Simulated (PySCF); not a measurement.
# C3H7BO4: results and run times by method

C3H7BO4 (SMILES OB(O)C1OCCO1) has 15 atoms, and is taken here as neutral and with spin multiplicity 1. An NMR calculation at the PBE0/pcSseg-1 level (171 basis functions) needed 26 s in PySCF, on 1 thread of an Arm Neoverse V2.

Neighbour distances include: C–O 1.41 to 1.42 Å, B–O 1.34 to 1.35 Å, C–C 1.55 Å, B–C 1.62 Å. NMR calculations, run with PySCF 2.14.0 (with in-house routines). Settings: density fitting. Each one ran with 1 thread of an Arm Neoverse V2.

| Method | Basis | Mean C shielding (ppm) | Mean H shielding (ppm) | HOMO–LUMO gap (eV) | Wall time | Notes |
| --- | --- | --- | --- | --- | --- | --- |
| BP86 | 6-311+G(2d,p) (258 functions) | 103.1 | 27.64 | 5.65 | 81 s |  |
| PBE0 | pcSseg-1 (171 functions) | 107.5 | 27.43 | 8.46 | 26 s | also field gradients and fields on a grid |
| WP04 | 6-31G (86 functions) | 115.1 | 28.67 | 7.46 | 8.2 s | continuum solvent, acetone |

No ratio to BP86/6-311+G(2d,p) is drawn for PBE0/pcSseg-1 or WP04/6-31G, since the runs differ in settings.

Times are wall-clock times, each measured once on a shared host, where other jobs can slow it. The results hold for the settings shown, and need not be converged.
